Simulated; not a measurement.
BSi2H2OCl: results and run times by method

BSi2H2OCl (SMILES Cl[Si]12B[SiH]1O2) has 7 atoms, and is taken here as neutral and with spin multiplicity 1. A run at the r²SCAN-D4/def2-SVP level (92 basis functions) needed 2.8 s, on 1 thread of an Arm Neoverse V1. Every run below took under ten seconds.

Neighbour distances include: Si–Cl 2.02 Å, Si–Si 2.47 Å, Si–O 1.67 to 1.72 Å, B–Si 1.88 Å. Single points, run with an electronic-structure code. Hardware for each run: 1 thread of an Arm Neoverse V1.

Method     Basis                    Energy (hartree)  Wall time  Notes
r²SCAN-D4  def2-SVP (92 functions)  −1139.93330       2.8 s      no search from other starts
HF         STO-3G (39 functions)    −1125.08685       0.26 s

No cost ratio is given, since the runs differ in settings.

The r²SCAN-D4/def2-SVP run was launched with:
    dft run input.yaml --threads 1 --pin off --max-ram 2610MiB --events-out events.jsonl --progress --plain --runs-dir runs

Times are wall-clock times, each measured once on a shared host, where other jobs can slow it. The times of the program are those of a development build of December 2026. Unless noted, its times include a search for a lower state from other starts. The results hold for the settings shown, and need not be converged.
